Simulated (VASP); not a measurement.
# The cost of calculations on Pt2Ge

The system is a crystal of composition Pt2Ge. A run at the r²SCAN level (3 atoms, 6×6×6 k mesh) needed 1.8 min in VASP, with 1 MPI rank on an AMD EPYC 7R13 (Zen 3). Every run below took under five minutes.

Cell: 3 atoms, space group I4/mmm, edges of 4.008, 4.008 and 4.147 Å, angles of 61.1°, 61.1° and 90°, 16.21 Å³ per atom. Single points with forces and stress, run with VASP 6.6.1. Settings: plane waves to 520 eV with PAW (Ge_d, Pt); a 6×6×6 k mesh; no spin polarisation. Each one ran with 1 MPI rank on an AMD EPYC 7R13 (Zen 3).
- LDA: 21 s; no gap, pressure −1.3 GPa
- r²SCAN: 1.8 min; no gap, pressure 4.9 GPa

At the same numerical settings on the same kind of machine, r²SCAN took about 5.1 times as long as LDA. The time of r²SCAN includes a first step with PBE, which took 20 s.

Each step of the r²SCAN run was launched with `mpirun -np 1 vasp_std > vasp.out`.

Each time is the wall time of a single run on a shared host, where other jobs can slow it. The results hold for the settings shown, and need not be converged.
